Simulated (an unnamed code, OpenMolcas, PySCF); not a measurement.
How long does CCSD(T) take for C2H2Cl2Si?

C2H2Cl2Si (SMILES C#C[SiH](Cl)Cl) has 7 atoms, and is taken here as neutral and with spin multiplicity 3, which need not be its ground state. A run at the CCSD(T)/def2-SVP level (92 basis functions) needed 2.3 min in the unnamed code, on 1 thread of an Arm Neoverse V2.

Neighbour distances include: Si–Cl 2.04 Å, Si–C 1.81 Å, C–C 1.21 Å, Si–H 1.47 Å. Single points, computed with the unnamed code. Settings: def2-SVP (92 functions); unrestricted. Each one ran with 1 thread of an Arm Neoverse V2.

Method   Energy (hartree)  Correlation energy (hartree)  Wall time  Notes
PBE      −1286.08581       –                             47 s
SVWN5    −1281.86847       –                             22 s
r²SCAN   −1286.59496       –                             2.9 min
HF       −1284.28148       –                             32 s
B3LYP    −1286.76016       –                             38 s
HSE06    −1286.17401       –                             45 s
PBE0     −1286.20023       –                             42 s
B2PLYP   −1286.20286       –                             69 s       17 frozen orbitals
MP2      −1284.82741       −0.54594                      40 s       17 frozen orbitals
RPA@PBE  −1285.16531       −0.94691                      78 s       17 frozen orbitals
CCSD(T)  −1284.90630       −0.62483                      2.3 min    17 frozen orbitals

No ratio to PBE is drawn for the higher levels, because of different settings or searches for a lower state. MP2 gives 87 % of the correlation energy of CCSD(T).

The geometry is the same as above. Single points, computed with PySCF 2.14.0. Settings: def2-SVP (92 functions); unrestricted.

Method   Energy (hartree)  Correlation energy (hartree)  Dipole (D)  Notes
revPBE   −1286.46412       –                             2.09
r²SCAN   −1286.59494       –                             2.52
PBE0     −1286.17550       –                             2.99
B2PLYP   −1286.17868       –                             –           17 frozen orbitals
CCSD(T)  −1284.87492       −0.62197                      –           17 frozen orbitals

The geometry is the same as above. Single points, run with OpenMolcas 26.06. Settings: def2-SVP (92 functions). Hardware for each run: 1 thread of an Intel Xeon 6975P-C (Granite Rapids).

Method   Energy (hartree)  Dipole (D)  Notes
PBE      −1286.08581       1.99        unrestricted
r²SCAN   −1286.59494       2.52        unrestricted
HF       −1284.25295       3.06        unrestricted
B3LYP    −1286.75801       2.49        unrestricted
CCSD(T)  −1284.87493       –           17 frozen orbitals; restricted open-shell

The CCSD(T) (unnamed code) run was launched with:
    dft run job.yaml --threads 1 --pin off --max-ram 3480MiB --events-out events.jsonl --progress --plain --runs-dir runs

Each time is the wall time of a single run on a shared host, where other jobs can slow it. The times of the unnamed code are those of a development build of December 2026. Unless noted, its times include a search for a lower state from other starts. The results hold for the settings shown, and need not be converged.
